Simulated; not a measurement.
# What PBE and B2PLYP cost for C6H4F3

C6H4F3 (SMILES FC1=CC=CC(F)[C+]1F) has 13 atoms, and is taken here with a charge of +1 and with spin multiplicity 1. A run at the B2PLYP/def2-TZVPP level took 30 s, on 4 threads of an Intel Xeon at 2.5 GHz (Skylake/Cascade Lake). Every run below took under a minute.

Neighbour distances: C–F 1.28 to 1.34 Å, C–C 1.36 to 1.48 Å, C–H 1.08 to 1.13 Å. Single points, computed with an electronic-structure code. Settings: def2-TZVPP. Each run used 4 threads of an Intel Xeon at 2.5 GHz (Skylake/Cascade Lake).

| Method | Energy (hartree) | Wall time | Notes |
| --- | --- | --- | --- |
| LDA | −526.43510 | 6.1 s |  |
| PBE-D4 | −529.87661 | 7.7 s |  |
| r²SCAN-D4 | −530.18392 | 13 s |  |
| B3LYP-D4 | −530.44985 | 12 s |  |
| PBE0-D4 | −529.88320 | 13 s |  |
| ωB97M-V | −530.27480 | 28 s |  |
| B2PLYP | −530.06903 | 30 s | 9 frozen orbitals |

At the same numerical settings on the same kind of machine, r²SCAN-D4 took about 1.7 times as long as PBE-D4, ωB97M-V about 3.6 times and B2PLYP about 3.8 times.

The B2PLYP run was launched with `dft run input.yaml --threads 4 --pin off --max-ram 10240MiB --backend cpu --events-out ev --progress --plain --runs-dir out`.

Each time is the wall time of a single run on a host shared with other jobs, which makes it rough. The program was a development build of December 2026, and later builds may differ in speed. Unless noted, its times include a search for a lower state from other starts. The results hold for the settings shown, and need not be converged.
